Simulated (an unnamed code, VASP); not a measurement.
# Timings for In2Al2N4: PBEsol, HSE06 and more

The system is an interface cell of composition In2Al2N4. A run at the HSE06 level (8 atoms, 3×4×2 k mesh) needed 12 s in the unnamed code, on one NVIDIA H100 GPU and 2 threads of an AMD EPYC 7R13 (Zen 3).

Cell: 8 atoms, edges of 4.984, 3.114 and 6.111 Å, angles of 90°. Single points with forces, populations and analysis of states, computed with the unnamed code. Settings: a 3×4×2 k mesh; no spin polarisation. Hardware for each run: one NVIDIA H100 GPU and 2 threads of an AMD EPYC 7R13 (Zen 3).

| Method | Basis | Gap (eV) | Largest force (eV/Å) | Wall time | Notes |
| --- | --- | --- | --- | --- | --- |
| r²SCAN | PAW, 500 eV | 1.40 | 0.157 | 3.0 s |  |
| HSE06 | PAW, 420 eV | 2.17 | 0.074 | 12 s | also fields on a grid |

No cost ratio is given, since the runs differ in settings.

Another structure of this composition: 8 atoms, edges of 5.661, 3.537 and 5.555 Å, angles of 90°. Single points with forces and stress, run with VASP 6.6.1. Settings: no spin polarisation.

| Method | Basis | k mesh | Gap (eV) | Largest force (eV/Å) | Hardware | Notes |
| --- | --- | --- | --- | --- | --- | --- |
| PBEsol | PAW (Al, In_d, N), 520 eV | 4×6×4 | 0.85 | 0.019 | 1 MPI rank, Intel Xeon |  |
| r²SCAN | PAW (Al, In_d, N), 580 eV | 3×4×2 | 1.29 | 0.197 | 1 MPI rank, Intel Xeon | also fields on a grid |
| HSE06 | PAW (Al, In_d, N), 520 eV | 3×4×2 | 1.94 | 0.193 | 1 MPI rank, AMD EPYC (Zen 5) |  |

The HSE06 (unnamed code) run was launched with `dft run in.yaml --threads 2 --pin off --max-ram 19000MiB --runs-dir r --events-out ev --progress --plain --backend cuda --devices 0, --max-vram 18GiB`.

Times are wall-clock times, each measured once on a host shared with other jobs, which makes it rough. Other jobs may have used the GPU too. The unnamed code was a development build of December 2026, and later builds may differ in speed. Gaps lie between the cell's highest filled and lowest empty level on the k mesh. The results hold for the settings shown, and need not be converged.
